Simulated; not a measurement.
# The cost of calculations on Rb3Hg

The system is a crystal of composition Rb3Hg. A relaxation of cell and atoms at the r²SCAN level (8 atoms, 6×6×4 k mesh) finished in 5.0 min, on 1 thread of an Arm Neoverse V2.

Starting cell: 8 atoms, space group P6_3/mmc, edges of 6.958, 6.958 and 12.155 Å, angles of 90°, 90° and 120°, 63.70 Å³ per atom. Relaxations of cell and atoms, computed with an electronic-structure code. Settings: a 6×6×4 k mesh; no spin polarisation.
- PBE (plane waves to 420 eV with PAW): 3.3 min on 1 thread of an Arm Neoverse V1; relaxed volume 62.78 Å³/atom, no gap
- r²SCAN (plane waves to 500 eV with PAW): 5.0 min on 1 thread of an Arm Neoverse V2; relaxed volume 59.27 Å³/atom, no gap

No cost ratio is given, since the runs differ in hardware and settings.

The r²SCAN run was launched with `dft run input.yaml --threads 1 --pin off --max-ram 3072MiB --backend cpu --events-out ev --progress --plain --runs-dir out`.

Each time is the wall time of a single run on a shared host, where other jobs can slow it. The program was a development build of December 2026, and later builds may differ in speed. Results belong to these settings; their convergence is not shown here.
